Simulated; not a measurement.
# What r²SCAN and CCSD(T) cost for GaBSiH6

GaBSiH6 has 9 atoms, and is taken here as neutral and with spin multiplicity 1. A run at the CCSD(T)/def2-TZVP level (152 basis functions) finished in 20 s, on 2 threads of an Intel Xeon Platinum 8259CL (Cascade Lake).

Neighbour distances: Ga–B 2.21 Å, B–Si 2.01 Å, Si–H 1.50 Å, B–H 1.24 Å. Single points, computed with an electronic-structure code. Each one ran with 2 threads of an Intel Xeon Platinum 8259CL (Cascade Lake).

| Method | Basis | Energy (hartree) | Correlation energy (hartree) | HOMO–LUMO gap (eV) | Dipole (D) | Wall time | Notes |
| --- | --- | --- | --- | --- | --- | --- | --- |
| PBE0 | def2-TZVPD (188 functions) | −2242.39399 | – | 5.47 | 3.09 | 6.0 s | also forces |
| CCSD(T) | def2-TZVP (152 functions) | −2240.87739 | −0.52312 | – | – | 20 s | 15 frozen orbitals |

No ratio is drawn from the two times, since the runs differ in settings.

Another geometry was used too. Neighbour distances: Ga–B 2.56 Å, B–Si 1.96 Å, Si–H 1.48 Å, B–H 1.24 Å. Single point, computed with an electronic-structure code. Settings: def2-SVP (94 functions); no search from other starts. r²SCAN-D4 took 1.8 s on 2 threads of an Intel Xeon Platinum 8259CL (Cascade Lake). Result: energy −2242.35934 hartree, HOMO–LUMO gap 3.81 eV.

The CCSD(T)/def2-TZVP run was launched with `dft run input.yaml --threads 2 --pin off --max-ram 4350MiB --events-out events.jsonl --progress --plain --runs-dir runs`.

Each time is the wall time of a single run on a shared host, where other jobs can slow it. The program was a development build of December 2026, and later builds may differ in speed. Unless noted, its times include a search for a lower state from other starts. Results belong to these settings; their convergence is not shown here.
